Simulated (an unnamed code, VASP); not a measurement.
# The cost of calculations on TlAl3N4

The system is a crystal of composition TlAl3N4. A relaxation of cell and atoms at the r²SCAN level (8 atoms, 4×4×4 k mesh) needed 14 min in VASP, with 1 MPI rank on an Intel Xeon Platinum 8375C (Ice Lake).

Starting cell: 8 atoms, space group P-43m, edges of 4.485 Å, angles of 90°, 11.27 Å³ per atom. Relaxation of cell and atoms, run with VASP 6.6.1. Settings: plane waves to 660 eV with PAW (Al, N, Tl_d); a 4×4×4 k mesh; no spin polarisation. r²SCAN took 14 min with 1 MPI rank on an Intel Xeon Platinum 8375C (Ice Lake). Result: relaxed volume 11.89 Å³/atom, gap 1.94 eV.

The time of r²SCAN includes a first relaxation with PBE, which took 2.3 min.

Starting cell: 8 atoms, space group P-43m, edges of 4.563 Å, angles of 90°, 11.88 Å³ per atom. Relaxation of cell and atoms, computed with the unnamed code. Further output: fields on a grid. Settings: plane waves to 420 eV with PAW; a 6×6×6 k mesh; no spin polarisation; PBEsol. Result: relaxed volume 11.89 Å³/atom, gap 1.56 eV.

Each step of the r²SCAN run was launched with `mpirun -np 1 vasp_std > vasp.out`.

Times are wall-clock times, each measured once on a host shared with other jobs, which makes it rough. Gaps are read on the k mesh, which can miss the band edges. Results belong to these settings; their convergence is not shown here.
